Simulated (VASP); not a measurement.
What LDA and HSE06 cost for Mg15S16

The system is a supercell of composition Mg15S16. A run at the HSE06 level (31 atoms, 1×1×1 k mesh) took 4.2 min in VASP, on one NVIDIA H100 GPU and 1 MPI rank on an Intel Xeon Platinum 8481C (Sapphire Rapids).

Cell: 31 atoms, edges of 9.058 Å, angles of 109.5°, 18.46 Å³ per atom. Single point with forces and stress, computed with VASP 6.6.1. Settings: plane waves to 520 eV with PAW (Mg, S); a 1×1×1 k mesh; no spin polarisation. HSE06 (PRECFOCK = Fast) took 4.2 min on one NVIDIA H100 GPU and 1 MPI rank on an Intel Xeon Platinum 8481C (Sapphire Rapids). Result: pressure −2.2 GPa, largest force 0.096 eV/Å.

The time of HSE06 includes a first step with PBE, which took 28 s.

Another structure of this composition: 31 atoms, edges of 9.687 Å, angles of 109.5°, 22.57 Å³ per atom. Single point with forces, stress and fields on a grid, run with VASP 6.6.1. Settings: plane waves to 520 eV with PAW (Mg, S); a 2×2×2 shifted k mesh; no spin polarisation. LDA took 9.7 min with 1 MPI rank on an AMD EPYC 9R45 (Zen 5). Result: no gap, pressure −0.8 GPa, largest force 0.025 eV/Å.

Each step of the HSE06 run was launched with:
    mpirun -np 1 vasp_gam > vasp.out

Times are wall-clock times, each measured once on a host shared with other jobs, which makes it rough. Other jobs may have used the GPU too. The 1×1×1 mesh is coarse, and a denser one would cost more. Results belong to these settings; their convergence is not shown here.
